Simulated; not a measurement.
# Timings for AlSiNF2: HF and r²SCAN

AlSiNF2 has 5 atoms, and is taken here as neutral and with spin multiplicity 1. A run at the r²SCAN-D4/def2-SVP level (78 basis functions) needed 4.5 s, on 1 thread of an AMD EPYC (Zen 3).

Neighbour distances: Si–F 1.64 Å, Al–F 1.66 Å, Si–N 1.66 Å, Al–N 1.73 Å. Single points, computed with an electronic-structure code. Each one ran with 1 thread of an AMD EPYC (Zen 3).

| Method | Basis | Energy (hartree) | HOMO–LUMO gap (eV) | Wall time | Notes |
| --- | --- | --- | --- | --- | --- |
| r²SCAN-D4 | def2-SVP (78 functions) | −785.91288 | 1.98 | 4.5 s | no search from other starts |
| HF | STO-3G (33 functions) | −774.37894 | – | 0.64 s |  |

No ratio is drawn from the two times, since the runs differ in settings.

The r²SCAN-D4/def2-SVP run was launched with `dft run input.yaml --threads 1 --pin off --max-ram 2610MiB --events-out events.jsonl --progress --plain --runs-dir runs`.

Each time is the wall time of a single run on a shared host, where other jobs can slow it. The times of the program are those of a development build of December 2026. Unless noted, its times include a search for a lower state from other starts. Results belong to these settings; their convergence is not shown here.
